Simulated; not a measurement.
# How long does CCSD(T) take for CW?

CW has 2 atoms, and is taken here with a charge of +1 and with spin multiplicity 8, which need not be its ground state. A run at the CCSD(T)/def2-QZVPP level (138 basis functions) finished in 4.5 s, on one NVIDIA H100 GPU and 2 threads of an AMD EPYC 7R13 (Zen 3). Every run below took under a minute.

Neighbour distances: W–C 1.84 Å. Single points, computed with an electronic-structure code. Settings: core potential.

| Method | Basis | Energy (hartree) | Correlation energy (hartree) | Wall time | Hardware | Notes |
| --- | --- | --- | --- | --- | --- | --- |
| BLYP | def2-SVP (46 functions) | −104.46668 | – | 4.5 s | 1 thread, Arm Neoverse V1 | unrestricted |
| PBE | def2-SVP (46 functions) | −104.48457 | – | 5.5 s | 1 thread, Arm Neoverse V1 | unrestricted |
| r²SCAN | def2-SVP (46 functions) | −104.53126 | – | 4.7 s | 1 thread, Arm Neoverse V1 | unrestricted; also forces |
| HF | def2-SVP (46 functions) | −103.74546 | – | 0.42 s | 1 thread, Arm Neoverse V1 | unrestricted |
| B3LYP | def2-SVP (46 functions) | −104.51603 | – | 1.8 s | 1 thread, Arm Neoverse V1 | unrestricted |
| HSE06 | def2-SVP (46 functions) | −104.45002 | – | 3.0 s | 1 thread, Arm Neoverse V1 | unrestricted |
| ωB97M-V | def2-SVP (46 functions) | −104.39760 | – | 9.5 s | 1 thread, Arm Neoverse V1 | unrestricted; also forces |
| B2PLYP | def2-SVP (46 functions) | −104.25534 | – | 2.4 s | 1 thread, Arm Neoverse V1 | 5 frozen orbitals; unrestricted |
| MP2 | def2-SVP (46 functions) | −103.98783 | −0.24717 | 1.8 s | 1 thread, Arm Neoverse V1 | no frozen orbitals; restricted open-shell |
| RPA@PBE | def2-SVP (46 functions) | −103.98281 | −0.25451 | 8.0 s | 1 thread, Arm Neoverse V1 | 5 frozen orbitals; unrestricted |
| CCSD(T) | def2-SVP (46 functions) | −103.88611 | −0.14065 | 4.4 s | 1 thread, Arm Neoverse V1 | 5 frozen orbitals; unrestricted; also forces |
| CCSD(T) | def2-QZVPP (138 functions) | −103.99927 | −0.18880 | 4.5 s | 1 × NVIDIA H100 + 2 threads, AMD EPYC 7R13 (Zen 3) | 5 frozen orbitals; unrestricted |
| CCSDT(Q) | def2-SVP (46 functions) | −103.88702 | −0.14156 | 15 s | 1 thread, Arm Neoverse V1 | 5 frozen orbitals; unrestricted |

No ratio to PBE/def2-SVP is drawn for the higher levels, because of different hardware or settings or searches for a lower state. CCSDT(Q)/def2-SVP lies 0.91 millihartree below CCSD(T)/def2-SVP.

The CCSD(T)/def2-QZVPP run was launched with `dft run in.yaml --threads 2 --pin off --events-out ev --progress --plain --max-ram 16896MiB --backend cuda --devices 0, --max-vram 18GiB`.

Each time is the wall time of a single run on a host shared with other jobs, which makes it rough. Other jobs may have used the GPU too. The program was a development build of December 2026, and later builds may differ in speed. Unless noted, its times include a search for a lower state from other starts. The results hold for the settings shown, and need not be converged.
